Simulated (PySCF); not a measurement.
# Timings for C3H11NOSi3: WP04 and PBE0

C3H11NOSi3 (SMILES C#C[SiH](O[SiH3])[SiH2]NC) has 19 atoms, and is taken here as neutral and with spin multiplicity 1. An NMR calculation at the PBE0/pcSseg-1 level (212 basis functions) needed 73 s in PySCF, on 1 thread of an Arm Neoverse N1. Every run below took under five minutes.

Neighbour distances include: Si–Si 2.35 Å, Si–O 1.66 Å, Si–N 1.73 Å, Si–C 1.84 Å. NMR calculations, computed with PySCF 2.14.0 (with in-house routines). Settings: pcSseg-1 (212 functions); density fitting. Hardware for each run: 1 thread of an Arm Neoverse N1.
- PBE0 (also field gradients): 73 s; mean C shielding 107.6 ppm, mean H shielding 27.62 ppm, HOMO–LUMO gap 5.73 eV
- WP04: 65 s; mean C shielding 100.7 ppm, mean H shielding 28.39 ppm, HOMO–LUMO gap 5.18 eV

No cost ratio is given, since the runs differ in settings.

Times are wall-clock times, each measured once on a host shared with other jobs, which makes it rough. The results hold for the settings shown, and need not be converged.
